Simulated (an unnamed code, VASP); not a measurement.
InAs3N4: PBEsol and r²SCAN

The system is a crystal of composition InAs3N4. A relaxation of cell and atoms at the r²SCAN+rVV10 level (8 atoms, 6×6×6 k mesh) needed 2.8 min in the unnamed code, on 4 threads of an Arm Neoverse V1.

Starting cell: 8 atoms, space group I-42m, edges of 5.816 Å, angles of 128.5°, 128.5° and 75.8°, 14.64 Å³ per atom. Relaxation of cell and atoms, run with the unnamed code. Settings: plane waves to 500 eV with PAW; a 6×6×6 k mesh; no spin polarisation. r²SCAN+rVV10 took 2.8 min on 4 threads of an Arm Neoverse V1. Result: relaxed volume 14.20 Å³/atom, no gap.

The cell is the same as at the start above. Single point with forces and stress, run with VASP 6.6.1. Settings: plane waves to 600 eV with PAW (As, In_d, N); a 6×6×6 k mesh; no spin polarisation; PBEsol with 1 MPI rank on an AMD EPYC (Zen 5). Result: no gap, pressure 0.2 GPa, largest force 0.018 eV/Å.

The r²SCAN+rVV10 run was launched with:
    dft run input.yaml --threads 4 --pin off --max-ram 4608MiB --backend cpu --events-out ev --progress --plain --runs-dir out

Each time is the wall time of a single run on a shared host, where other jobs can slow it. The unnamed code was a development build of December 2026, and later builds may differ in speed. The results hold for the settings shown, and need not be converged.
